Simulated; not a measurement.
# What PBE and PBE0 cost for C12H15Nb

C12H15Nb has 28 atoms, and is taken here with a charge of −1 and with spin multiplicity 2. A run at the PBE0-D4/def2-TZVP level (502 basis functions) needed 13 s, on one NVIDIA H100 GPU and 2 threads of an AMD EPYC 7R13 (Zen 3). Every run below took under a minute.

Neighbour distances: Nb–C 2.01 to 2.46 Å, C–C 1.42 to 1.43 Å, C–H 1.09 to 1.11 Å. Single points, run with an electronic-structure code. Settings: unrestricted; no search from other starts; core potential. Each run used one NVIDIA H100 GPU and 2 threads of an AMD EPYC 7R13 (Zen 3).
- PBE-D4 (def2-TZVP, 502 functions; density fitting; started from an earlier run): 15 s; energy −522.87164 hartree
- B97M-V (def2-TZVP, 502 functions; density fitting; started from an earlier run): 30 s; energy −523.47065 hartree
- B3LYP (def2-mTZVP, 306 functions): 24 s; energy −523.37487 hartree
- PBE0-D4 (def2-TZVP, 502 functions; density fitting): 13 s; energy −522.88005 hartree

No ratio to PBE-D4/def2-TZVP is drawn for B97M-V/def2-TZVP, B3LYP/def2-mTZVP or PBE0-D4/def2-TZVP, because of different settings or a start from an earlier run. The highest filled level lies above zero in at least one run, where the extra charge is then held only by the finite basis.

The PBE0-D4/def2-TZVP run was launched with `dft run in.yaml --threads 2 --pin off --events-out ev --progress --plain --max-ram 32768MiB --backend cuda --devices 0, --max-vram 18GiB`.

Each time is the wall time of a single run on a shared host, where other jobs can slow it. Other jobs may have used the GPU too. The program was a development build of December 2026, and later builds may differ in speed. Results belong to these settings; their convergence is not shown here.
